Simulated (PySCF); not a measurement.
What revPBE and PBE0 cost for C6H4F4

C6H4F4 (SMILES FC1=CCC1C(F)=C(F)F) has 14 atoms, and is taken here as neutral and with spin multiplicity 1. A TDDFT calculation at the PBE0/def2-SVPD level (244 basis functions) needed 55 s in PySCF, on 1 thread of an Arm Neoverse V2. Every run below took under a minute.

Neighbour distances: C–F 1.32 to 1.35 Å, C–C 1.32 to 1.56 Å, C–H 1.07 to 1.09 Å. TDDFT calculations with polarisability and fields on a grid, computed with PySCF 2.14.0 (with in-house routines). Settings: density fitting. Each one ran with 1 thread of an Arm Neoverse V2.

Method  Basis                      Lowest singlet excitation (eV)  HOMO–LUMO gap (eV)  Wall time  Notes
revPBE  6-31G* (148 functions)     5.28                            5.11                31 s       3 singlets and 5 triplets; Tamm–Dancoff
PBE0    def2-SVPD (244 functions)  6.27                            7.44                55 s       6 singlets and 2 triplets

No cost ratio is given, since the runs differ in settings.

Times are wall-clock times, each measured once on a host shared with other jobs, which makes it rough. Results belong to these settings; their convergence is not shown here.
